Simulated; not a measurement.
How long does MP2 take for CHO2S?

CHO2S (SMILES O=CO[S]) has 5 atoms, and is taken here as neutral and with spin multiplicity 2. A run at the MP2/def2-TZVPP level (149 basis functions) finished in 6.9 s, on 1 thread of an Intel Xeon 6975P-C (Granite Rapids). Every run below took under ten seconds.

Neighbour distances: S–O 1.68 Å, C–O 1.19 to 1.40 Å, C–H 1.12 Å. Single points, computed with an electronic-structure code. Settings: unrestricted. Hardware for each run: 1 thread of an Intel Xeon 6975P-C (Granite Rapids).

Method   Basis                       Energy (hartree)  Correlation energy (hartree)  Dipole (D)  Wall time  Notes
PBE0     def2-TZVPD (172 functions)  −587.03516        –                             2.42        8.1 s      also forces
MP2      def2-TZVPP (149 functions)  −586.51111        −0.76431                      –           6.9 s      8 frozen orbitals
CCSD(T)  def2-SVP (65 functions)     −586.01686        −0.64372                      –           4.8 s      8 frozen orbitals

No ratio to PBE0/def2-TZVPD is drawn for MP2/def2-TZVPP or CCSD(T)/def2-SVP, since the runs differ in settings.

Another geometry was used too. Neighbour distances: S–O 1.66 Å, C–O 1.19 to 1.33 Å, C–H 1.10 Å. Single point, computed with an electronic-structure code. Settings: def2-SVP (65 functions); unrestricted; no search from other starts. r²SCAN-D4 took 1.5 s on 1 thread of an Intel Xeon 6975P-C (Granite Rapids). Result: energy −586.88907 hartree.

The MP2/def2-TZVPP run was launched with:
    dft run input.yaml --threads 1 --pin off --max-ram 2610MiB --events-out events.jsonl --progress --plain --runs-dir runs

Times are wall-clock times, each measured once on a host shared with other jobs, which makes it rough. The program was a development build of December 2026, and later builds may differ in speed. Unless noted, its times include a search for a lower state from other starts. The results hold for the settings shown, and need not be converged.
